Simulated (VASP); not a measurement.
# How long does r²SCAN take for CeRh3?

The system is a crystal of composition CeRh3. A run at the r²SCAN level (4 atoms, 5×5×5 k mesh) needed 5.6 min in VASP, with 1 MPI rank on an Intel Xeon Platinum 8488C (Sapphire Rapids). Every run below took under ten minutes.

Cell: 4 atoms, space group Pm-3m, edges of 4.058 Å, angles of 90°, 16.71 Å³ per atom. Single point with fields on a grid, computed with VASP 6.6.1. Settings: plane waves to 500 eV with PAW (Ce, Rh_pv); a 5×5×5 k mesh; no spin polarisation. PBE took 30 s with 1 MPI rank on an Intel Xeon Platinum 8488C (Sapphire Rapids). Result: no gap, pressure 0.5 GPa.

Another cell: 4 atoms, space group Pm-3m, edges of 4.501 Å, angles of 90°, 22.80 Å³ per atom. Single point, computed with VASP 6.6.1. Settings: plane waves to 800 eV with PAW (Ce, Rh_pv); a 5×5×5 k mesh; no spin polarisation. r²SCAN took 5.6 min with 1 MPI rank on an Intel Xeon Platinum 8488C (Sapphire Rapids). Result: no gap, pressure −26.7 GPa.

The time of r²SCAN includes a first step with PBE, which took 64 s.

Each step of the r²SCAN run was launched with `mpirun -np 1 vasp_std > vasp.out`.

Each time is the wall time of a single run on a host shared with other jobs, which makes it rough. Results belong to these settings; their convergence is not shown here.
